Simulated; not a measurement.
The cost of calculations on Al4Sb5

Al4Sb5 has 9 atoms, and is taken here with a charge of −1 and with spin multiplicity 1. A run at the PBE0-D4/def2-TZVPD level (452 basis functions) took 67 s, on 4 threads of an Arm Neoverse V1, building on an earlier run.

Neighbour distances: Sb–Sb 2.84 to 3.17 Å, Al–Sb 2.56 to 2.91 Å, Al–Al 2.89 Å. Single points, run with an electronic-structure code. Settings: def2-TZVPD (452 functions); no search from other starts; core potential; started from an earlier run. Each one ran with 4 threads of an Arm Neoverse V1.

Method     Energy (hartree)  HOMO–LUMO gap (eV)  Wall time  Notes
PBE-D4     −2170.90476       0.75                26 s       also forces
r²SCAN-D4  −2171.78024       0.85                46 s
PBE0-D4    −2171.02402       1.75                67 s

No ratio to PBE-D4 is drawn for r²SCAN-D4 or PBE0-D4, since the runs differ in settings.

The PBE0-D4 run was launched with:
    dft run in.yaml --threads 4 --pin off --events-out ev --progress --plain --max-ram 6963MiB

Times are wall-clock times, each measured once on a host shared with other jobs, which makes it rough. The program was a development build of December 2026, and later builds may differ in speed. The results hold for the settings shown, and need not be converged.
